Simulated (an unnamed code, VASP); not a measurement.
SnSeS: results and run times by method

The system is a crystal of composition SnSeS. A run at the r²SCAN level (6 atoms, 10×10×4 k mesh) needed 90 s in the unnamed code, on 1 thread of an Intel Xeon 6975P-C (Granite Rapids).

Cell: 6 atoms, space group P4/nmm, edges of 3.924, 3.924 and 9.407 Å, angles of 90°, 24.14 Å³ per atom. Single points with forces, stress, bands on a path, DOS, Bader charges, populations and fields on a grid, run with the unnamed code. Settings: a 10×10×4 k mesh; no spin polarisation. Each run used 1 thread of an Intel Xeon 6975P-C (Granite Rapids).

Method  Basis        Gap (eV)  Pressure (GPa)  Largest force (eV/Å)  Wall time
PBE     PAW, 420 eV  none      0.0             0.001                 63 s
r²SCAN  PAW, 500 eV  none      −1.2            0.172                 90 s

No cost ratio is given, since the runs differ in settings.

Starting cell: 6 atoms, space group P4/nmm, edges of 4.802, 4.802 and 5.951 Å, angles of 90°, 22.87 Å³ per atom. Relaxation of cell and atoms, run with VASP 6.6.1. Settings: plane waves to 550 eV with PAW (S, Se, Sn_d); a 6×6×4 k mesh; no spin polarisation. r²SCAN+rVV10 result: relaxed volume 23.65 Å³/atom, no gap.

r²SCAN+rVV10 includes a first relaxation with PBE.

The r²SCAN run was launched with:
    dft run input.yaml --threads 1 --pin off --max-ram 2560MiB --backend cpu --events-out ev --progress --plain --runs-dir out

Times are wall-clock times, each measured once on a shared host, where other jobs can slow it. The unnamed code was a development build of December 2026, and later builds may differ in speed. The results hold for the settings shown, and need not be converged.
